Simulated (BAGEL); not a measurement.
# Timings for CH6BClP: HF, B3LYP and more

CH6BClP (SMILES C[BH-](P)Cl) has 10 atoms, and is taken here with a charge of −1 and with spin multiplicity 1. A run at the B3LYP/6-31G* level (76 basis functions) needed 11 s in BAGEL, on 1 thread of an Arm Neoverse V2. Every run below took under a minute.

Neighbour distances include: B–Cl 1.88 Å, B–P 2.00 Å, B–C 1.63 Å, P–H 1.38 Å. Single points, run with BAGEL 1.2.2. Settings: 6-31G* (76 functions); density fitting with qzvpp-jkfit. Each one ran with 1 thread of an Arm Neoverse V2.

| Method | Energy (hartree) | HOMO–LUMO gap (eV) | Wall time |
| --- | --- | --- | --- |
| HF | −866.30896 | 13.52 | 1.6 s |
| B3LYP | −868.20508 | 7.11 | 11 s |
| PBE0 | −867.79958 | 7.57 | 11 s |

No ratio to HF is drawn for B3LYP or PBE0, because of a very short run.

The B3LYP run was launched with `BAGEL_NUM_THREADS=1 BAGEL calc.json > calc.out`.

Times are wall-clock times, each measured once on a host shared with other jobs, which makes it rough. The results hold for the settings shown, and need not be converged.
